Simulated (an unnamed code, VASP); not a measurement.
# Timings for Na7Ta8O24: HSE06

The system is a supercell of composition Na7Ta8O24 with a charge of −1 per cell. A run at the HSE06 level (39 atoms, 1×1×1 shifted k mesh) needed 8.6 s in the unnamed code, on one NVIDIA GB300 GPU and 8 threads of an Arm Neoverse V2.

Cell: 39 atoms, edges of 7.890 Å, angles of 90°, 12.60 Å³ per atom. Single point with forces, populations and analysis of states, computed with the unnamed code. Settings: plane waves to 420 eV with PAW; a 1×1×1 shifted k mesh; no spin polarisation; symmetry off. HSE06 took 8.6 s on one NVIDIA GB300 GPU and 8 threads of an Arm Neoverse V2. Result: gap 4.90 eV, largest force 0.091 eV/Å.

The cell is the same as above. Single point with forces and stress, run with VASP 6.6.1. Settings: plane waves to 520 eV with PAW (Na_pv, O, Ta_pv); a 1×1×1 shifted k mesh; no spin polarisation; symmetry off. PBEsol result: largest force 0.170 eV/Å.

The HSE06 run was launched with `dft run in.yaml --threads 8 --pin off --max-ram 118750MiB --runs-dir r --events-out ev --progress --plain --backend cuda --devices 0,`.

Times are wall-clock times, each measured once on a shared host, where other jobs can slow it. Other jobs may have used the GPU too. The times of the unnamed code are those of a development build of December 2026. Gaps lie between the cell's highest filled and lowest empty level on the k mesh. The 1×1×1 mesh is coarse, and a denser one would cost more. The results hold for the settings shown, and need not be converged.
